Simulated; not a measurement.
# What r²SCAN and CCSD(T) cost for C3H8O4Si

C3H8O4Si (SMILES CC(C=O)O[SiH](O)O) has 16 atoms, and is taken here as neutral and with spin multiplicity 1. A run at the CCSD(T)/def2-SVP level (156 basis functions) needed 67 s, on 4 threads of an Arm Neoverse V1. Every run below took under five minutes.

Neighbour distances include: Si–O 1.65 to 1.68 Å, C–O 1.21 to 1.39 Å, C–C 1.52 to 1.53 Å, Si–H 1.48 Å. Single points, computed with an electronic-structure code. Hardware for each run: 4 threads of an Arm Neoverse V1.

| Method | Basis | Energy (hartree) | Correlation energy (hartree) | Wall time | Notes |
| --- | --- | --- | --- | --- | --- |
| MP2 | def2-TZVPP (371 functions) | −708.55009 | −1.56013 | 14 s | 12 frozen orbitals |
| CCSD(T) | def2-SVP (156 functions) | −707.69395 | −1.32778 | 67 s | 12 frozen orbitals |

No ratio is drawn from the two times, since the runs differ in settings.

Another geometry was used too. Neighbour distances include: Si–O 1.62 Å, C–O 1.20 to 1.40 Å, C–C 1.52 to 1.53 Å, Si–H 1.46 Å. Single point, run with an electronic-structure code. Settings: def2-SVP (156 functions); no search from other starts. r²SCAN-D4 took 2.5 s on 4 threads of an Arm Neoverse V1. Result: energy −708.98249 hartree.

The CCSD(T)/def2-SVP run was launched with `dft run input.yaml --threads 4 --pin off --max-ram 7830MiB --events-out events.jsonl --progress --plain --runs-dir runs`.

Each time is the wall time of a single run on a shared host, where other jobs can slow it. The program was a development build of December 2026, and later builds may differ in speed. Unless noted, its times include a search for a lower state from other starts. The results hold for the settings shown, and need not be converged.
